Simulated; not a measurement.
# Timings for C3H5BS: r²SCAN, CCSD(T) and more

C3H5BS (SMILES BC(S)C#C) has 10 atoms, and is taken here as neutral and with spin multiplicity 1. A run at the CCSD(T)/def2-SVP level (99 basis functions) finished in 8.4 s, on 2 threads of an Intel Xeon Platinum 8259CL (Cascade Lake). Every run below took under ten seconds.

Neighbour distances include: C–S 1.85 Å, C–C 1.21 to 1.45 Å, B–C 1.57 Å, S–H 1.35 Å. Single points, computed with an electronic-structure code. Each run used 2 threads of an Intel Xeon Platinum 8259CL (Cascade Lake).
- MP2 (def2-TZVPP, 236 functions; 9 frozen orbitals): 6.6 s; energy −539.44192 hartree, correlation energy −0.74496 hartree
- CCSD(T) (def2-SVP, 99 functions; 9 frozen orbitals): 8.4 s; energy −539.07790 hartree, correlation energy −0.67581 hartree

No cost ratio is given, since the runs differ in settings.

Another geometry was used too. Neighbour distances include: C–S 1.88 Å, C–C 1.20 to 1.44 Å, B–C 1.58 Å, S–H 1.34 Å. Single point, computed with an electronic-structure code. Settings: def2-SVP (99 functions); no search from other starts. r²SCAN-D4 took 1.4 s on 2 threads of an Intel Xeon Platinum 8259CL (Cascade Lake). Result: energy −539.90313 hartree, HOMO–LUMO gap 3.27 eV.

The CCSD(T)/def2-SVP run was launched with `dft run input.yaml --threads 2 --pin off --max-ram 5220MiB --events-out events.jsonl --progress --plain --runs-dir runs`.

Times are wall-clock times, each measured once on a shared host, where other jobs can slow it. The program was a development build of December 2026, and later builds may differ in speed. Unless noted, its times include a search for a lower state from other starts. The results hold for the settings shown, and need not be converged.
